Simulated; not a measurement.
# Timings for ReAu3P4: PBE and r²SCAN

The system is a crystal of composition ReAu3P4. A run at the r²SCAN level (8 atoms, 6×6×6 k mesh) needed 11 s, on 1 thread of an AMD EPYC 9R45 (Zen 5). Every run below took under a minute.

Cell: 8 atoms, space group P-43m, edges of 5.796 Å, angles of 90°, 24.34 Å³ per atom. Single points with forces and stress, run with an electronic-structure code. Settings: no spin polarisation. Each run used 1 thread of an AMD EPYC 9R45 (Zen 5).

| Method | Basis | k mesh | Gap (eV) | Pressure (GPa) | Largest force (eV/Å) | Wall time |
| --- | --- | --- | --- | --- | --- | --- |
| PBE | PAW, 420 eV | 4×4×4 | none | 0.1 | 0.005 | 2.6 s |
| r²SCAN | PAW, 500 eV | 6×6×6 | none | −2.4 | 0.297 | 11 s |

No ratio is drawn from the two times, since the runs differ in settings.

The r²SCAN run was launched with `dft run input.yaml --threads 1 --pin off --max-ram 2560MiB --backend cpu --events-out ev --progress --plain --runs-dir out`.

Each time is the wall time of a single run on a host shared with other jobs, which makes it rough. The program was a development build of December 2026, and later builds may differ in speed. Results belong to these settings; their convergence is not shown here.
